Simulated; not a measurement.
# How long does PBE0 take for CHLi2N?

CHLi2N has 5 atoms, and is taken here as neutral and with spin multiplicity 3, which need not be its ground state. A run at the PBE0/def2-TZVPD level (117 basis functions) took 11 s, on 1 thread of an Intel Xeon 6975P-C (Granite Rapids). Every run below took under a minute.

Neighbour distances include: C–N 1.18 Å, Li–N 1.97 Å, Li–C 2.06 to 2.31 Å, Li–Li 2.62 Å. Single point, computed with an electronic-structure code. Settings: def2-TZVPD (117 functions); unrestricted. PBE0 took 11 s on 1 thread of an Intel Xeon 6975P-C (Granite Rapids). Result: energy −108.23186 hartree.

Another geometry was used too. Neighbour distances include: C–N 1.16 Å, Li–N 1.90 Å, Li–C 2.03 to 2.35 Å, Li–Li 2.52 Å. Single point, computed with an electronic-structure code. Settings: def2-SVP (51 functions); unrestricted; no search from other starts. r²SCAN-D4 took 1.8 s on 1 thread of an Intel Xeon 6975P-C (Granite Rapids). Result: energy −108.18122 hartree.

The PBE0/def2-TZVPD run was launched with `dft run input.yaml --threads 1 --pin off --max-ram 2610MiB --events-out events.jsonl --progress --plain --runs-dir runs`.

Times are wall-clock times, each measured once on a host shared with other jobs, which makes it rough. The times of the program are those of a development build of December 2026. Unless noted, its times include a search for a lower state from other starts. The results hold for the settings shown, and need not be converged.
